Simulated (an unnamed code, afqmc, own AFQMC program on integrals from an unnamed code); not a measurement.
Timings for CH8NOSiTi: PBE, CCSD(T) and more

CH8NOSiTi has 13 atoms, and is taken here as neutral and with spin multiplicity 2. A run at the CCSD(T)/def2-TZVPP level (311 basis functions) needed 2.0 min in the unnamed code, on one NVIDIA H100 GPU and 1 thread of an AMD EPYC 7R13 (Zen 3).

Neighbour distances include: Ti–O 1.81 Å, Ti–N 1.88 Å, Ti–C 2.10 Å, Si–O 1.66 Å. Single points, computed with the unnamed code. Settings: unrestricted. Hardware for each run: one NVIDIA H100 GPU and 1 thread of an AMD EPYC 7R13 (Zen 3).

Method   Basis                       Energy (hartree)  Correlation energy (hartree)  Wall time  Notes
PBE      def2-TZVP (223 functions)   −1311.45643       –                             9.5 s
r²SCAN   def2-TZVP (223 functions)   −1311.89086       –                             11 s
B3LYP    def2-TZVP (223 functions)   −1312.08912       –                             13 s
PBE0     def2-TZVP (223 functions)   −1311.51034       –                             18 s
ωB97M-V  def2-TZVP (223 functions)   −1311.87246       –                             37 s
B2PLYP   def2-TZVP (223 functions)   −1311.52365       –                             16 s       17 frozen orbitals
MP2      def2-QZVPP (574 functions)  −1310.36617       −0.93030                      28 s       17 frozen orbitals
CCSD(T)  def2-TZVPP (311 functions)  −1310.35816       −0.95596                      2.0 min    17 frozen orbitals

No ratio to PBE/def2-TZVP is drawn for the higher levels, because of different settings or searches for a lower state.

The geometry is the same as above. Single point, run with afqmc (an in-house AFQMC program). Settings: def2-SVP (131 functions); unrestricted; 31 correlated electrons; integrals made beforehand. AFQMC/CISD (phaseless, with the CISD trial state; statistical error 0.63 millihartree) result: energy −1309.74564 hartree.

The CCSD(T)/def2-TZVPP run was launched with:
    dft run in.yaml --threads 1 --pin off --events-out ev --progress --plain --max-ram 15360MiB --backend cuda --devices 0, --max-vram 18GiB

Times are wall-clock times, each measured once on a host shared with other jobs, which makes it rough. Other jobs may have used the GPU too. The times of the unnamed code are those of a development build of December 2026. Unless noted, its times include a search for a lower state from other starts. The results hold for the settings shown, and need not be converged.
